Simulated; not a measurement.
# Timings for C3H7F3Si2: HF and r²SCAN

C3H7F3Si2 (SMILES FC([SiH3])=C([SiH3])C(F)F) has 15 atoms, and is taken here as neutral and with spin multiplicity 1. A run at the r²SCAN-D4/def2-SVP level (155 basis functions) took 2.6 s, on 4 threads of an Arm Neoverse V1. Every run below took under ten seconds.

Neighbour distances include: Si–C 1.90 to 1.91 Å, C–F 1.36 Å, C–C 1.33 to 1.49 Å, Si–H 1.46 Å. Single points, computed with an electronic-structure code. Each one ran with 4 threads of an Arm Neoverse V1.

| Method | Basis | Energy (hartree) | Wall time | Notes |
| --- | --- | --- | --- | --- |
| r²SCAN-D4 | def2-SVP (155 functions) | −996.25304 | 2.6 s | no search from other starts |
| HF | STO-3G (55 functions) | −981.59173 | 0.26 s |  |

No ratio is drawn from the two times, since the runs differ in settings.

The r²SCAN-D4/def2-SVP run was launched with `dft run input.yaml --threads 4 --pin off --max-ram 7830MiB --events-out events.jsonl --progress --plain --runs-dir runs`.

Each time is the wall time of a single run on a host shared with other jobs, which makes it rough. The times of the program are those of a development build of December 2026. Unless noted, its times include a search for a lower state from other starts. The results hold for the settings shown, and need not be converged.
